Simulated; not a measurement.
# What HF and PBE0 cost for ZrH3SOCl3

ZrH3SOCl3 has 9 atoms, and is taken here as neutral and with spin multiplicity 1. A geometry optimisation at the PBE0-D4/def2-SVP level (132 basis functions) took 2.4 min, on 4 threads of an Arm Neoverse V1.

Neighbour distances at the start: Zr–Cl 2.31 to 2.34 Å, Zr–S 2.53 Å, S–H 1.36 Å, O–H 0.97 to 0.98 Å. No bond of normal length joins ZrHSCl3 and H2O, which come within 2.60 Å. Geometry optimisation, run with an electronic-structure code. Settings: def2-SVP (132 functions); core potential. PBE0-D4 took 2.4 min on 4 threads of an Arm Neoverse V1. Result: energy −1901.90328 hartree, dipole 4.52 D.

Neighbour distances at the start: Zr–Cl 2.35 to 2.36 Å, Zr–S 2.53 Å, S–H 1.34 Å, O–H 0.95 to 0.97 Å. No bond of normal length joins ZrHSCl3 and H2O, which come within 2.60 Å. Geometry optimisation, computed with an electronic-structure code. Settings: def2-SVP (132 functions); core potential. HF took 89 s on 2 threads of an Arm Neoverse V2. Result: energy −1898.87882 hartree, dipole 6.54 D.

The PBE0-D4 run was launched with `dft run input.yaml --threads 4 --pin off --max-ram 5120MiB --backend cpu --events-out ev --progress --plain --runs-dir out`.

Each time is the wall time of a single run on a host shared with other jobs, which makes it rough. The program was a development build of December 2026, and later builds may differ in speed. Unless noted, its times include a search for a lower state from other starts. The results hold for the settings shown, and need not be converged.
